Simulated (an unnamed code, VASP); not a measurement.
# What PBE and HSE06 cost for PaSb

The system is a crystal of composition PaSb. A run at the HSE06 level (2 atoms, 6×6×6 k mesh) took 33 min in VASP, with 4 MPI ranks on an Intel Xeon Platinum 8375C (Ice Lake).

Cell: 2 atoms, space group Pm-3m, edges of 3.819 Å, angles of 90°, 27.85 Å³ per atom. Single points with populations, run with VASP 6.6.1. Settings: spin-polarised.

| Method | Basis | k mesh | Gap (eV) | Pressure (GPa) | Net moment (μB) | Wall time | Hardware | Notes |
| --- | --- | --- | --- | --- | --- | --- | --- | --- |
| PBE+U | PAW (Pa, Sb), 500 eV | 8×8×8 | none | −6.8 | 0.37 | 46 s | 1 MPI rank, Intel Xeon | U = 3 eV on Pa |
| HSE06 | PAW (Pa, Sb), 400 eV | 6×6×6 | none | −11.7 | 0.00 | 33 min | 4 MPI ranks, Intel Xeon Platinum 8375C (Ice Lake) |  |

No ratio is drawn from the two times, since the runs differ in hardware and settings. The time of HSE06 includes a first step with PBE, which took 18 s.

Another cell: 2 atoms, space group Pm-3m, edges of 3.783 Å, angles of 90°, 27.07 Å³ per atom. Single point with forces, stress and populations, run with the unnamed code. Settings: plane waves to 500 eV with PAW; a 10×10×10 k mesh; spin-polarised; r²SCAN. Result: no gap, pressure 0.0 GPa, net moment 1.91 μB.

Each step of the HSE06 run was launched with `mpirun -np 4 vasp_std > vasp.out`.

Each time is the wall time of a single run on a host shared with other jobs, which makes it rough. Results belong to these settings; their convergence is not shown here.
